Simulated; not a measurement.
# How long does r²SCAN take for Mo3Cu?

The system is a crystal of composition Mo3Cu. A relaxation of cell and atoms at the r²SCAN level (8 atoms, 8×8×8 k mesh) finished in 1.7 min, on 1 thread of an Intel Xeon 6975P-C (Granite Rapids). Every run below took under five minutes.

Starting cell: 8 atoms, space group Pm-3n, edges of 4.906 Å, angles of 90°, 14.76 Å³ per atom. Relaxations of cell and atoms, run with an electronic-structure code. Settings: an 8×8×8 k mesh; no spin polarisation.

| Method | Basis | Relaxed volume (Å³/atom) | Gap (eV) | Wall time | Hardware |
| --- | --- | --- | --- | --- | --- |
| PBE | PAW, 420 eV | 14.83 | none | 85 s | 1 thread, Arm Neoverse V2 |
| r²SCAN | PAW, 500 eV | 14.59 | none | 1.7 min | 1 thread, Intel Xeon 6975P-C (Granite Rapids) |

No cost ratio is given, since the runs differ in hardware and settings.

The r²SCAN run was launched with `dft run input.yaml --threads 1 --pin off --max-ram 2560MiB --backend cpu --events-out ev --progress --plain --runs-dir out`.

Times are wall-clock times, each measured once on a shared host, where other jobs can slow it. The program was a development build of December 2026, and later builds may differ in speed. The results hold for the settings shown, and need not be converged.
